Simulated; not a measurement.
# What r²SCAN and CCSD(T) cost for C3H8FGeN

C3H8FGeN (SMILES NC1[CH2][GeH]([F])[CH2]1) has 14 atoms, and is taken here as neutral and with spin multiplicity 1. A run at the CCSD(T)/def2-SVP level (142 basis functions) finished in 35 s, on 4 threads of an Arm Neoverse V1. Every run below took under a minute.

Neighbour distances include: Ge–F 1.76 Å, Ge–C 1.97 Å, C–N 1.46 Å, C–C 1.56 Å. Single points, run with an electronic-structure code. Hardware for each run: 4 threads of an Arm Neoverse V1.

| Method | Basis | Energy (hartree) | Correlation energy (hartree) | Wall time | Notes |
| --- | --- | --- | --- | --- | --- |
| MP2 | def2-TZVPP (315 functions) | −2348.86906 | −1.23321 | 7.8 s | 14 frozen orbitals |
| CCSD(T) | def2-SVP (142 functions) | −2348.12734 | −1.07978 | 35 s | 14 frozen orbitals |

No cost ratio is given, since the runs differ in settings.

Another geometry was used too. Neighbour distances include: Ge–F 1.77 Å, Ge–C 1.99 Å, C–N 1.45 Å, C–C 1.55 Å. Single point, computed with an electronic-structure code. Settings: def2-SVP (142 functions); no search from other starts. r²SCAN-D4 took 2.2 s on 4 threads of an Arm Neoverse V1. Result: energy −2350.12066 hartree.

The CCSD(T)/def2-SVP run was launched with `dft run input.yaml --threads 4 --pin off --max-ram 7830MiB --events-out events.jsonl --progress --plain --runs-dir runs`.

Times are wall-clock times, each measured once on a host shared with other jobs, which makes it rough. The times of the program are those of a development build of December 2026. Unless noted, its times include a search for a lower state from other starts. The results hold for the settings shown, and need not be converged.
